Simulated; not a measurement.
# Timings for C6H5ClF3FeOP: PBE, MP2 and more

C6H5ClF3FeOP has 18 atoms, and is taken here as neutral and with spin multiplicity 3, which need not be its ground state. A run at the MP2/def2-SVP level (232 basis functions) needed 82 s, on 6 threads of an AMD EPYC, building on an earlier run. Every run below took under five minutes.

Neighbour distances include: Fe–Cl 2.25 Å, Fe–P 2.38 Å, Fe–C 1.76 to 2.26 Å, P–F 1.59 to 1.61 Å. Single points, computed with an electronic-structure code. Settings: unrestricted; no search from other starts. Each one ran with 6 threads of an AMD EPYC.

| Method | Basis | Energy (hartree) | Correlation energy (hartree) | Wall time | Notes |
| --- | --- | --- | --- | --- | --- |
| PBE-D4 | def2-SVP (232 functions) | −2669.77906 | – | 22 s | started from an earlier run |
| r²SCAN-D4 | def2-SVP (232 functions) | −2670.61817 | – | 44 s | started from an earlier run |
| HF | def2-SVP (232 functions) | −2665.08604 | – | 63 s | started from an earlier run |
| B3LYP-D4 | 6-31G (153 functions) | −2671.44184 | – | 38 s |  |
| BHLYP-D4 | def2-SVP (232 functions) | −2670.58555 | – | 73 s | started from an earlier run |
| PBE0-D4 | def2-SVP (232 functions) | −2669.82292 | – | 55 s | started from an earlier run |
| MP2 | def2-SVP (232 functions) | −2667.26231 | −2.17627 | 82 s | 25 frozen orbitals; started from an earlier run |

No ratio to PBE-D4/def2-SVP is drawn for the higher levels, because of different settings or a start from an earlier run.

The MP2/def2-SVP run was launched with `dft run in.yaml --threads 6 --pin off --events-out ev --progress --plain --max-ram 7833MiB`.

Times are wall-clock times, each measured once on a host shared with other jobs, which makes it rough. The times of the program are those of a development build of December 2026. The results hold for the settings shown, and need not be converged.
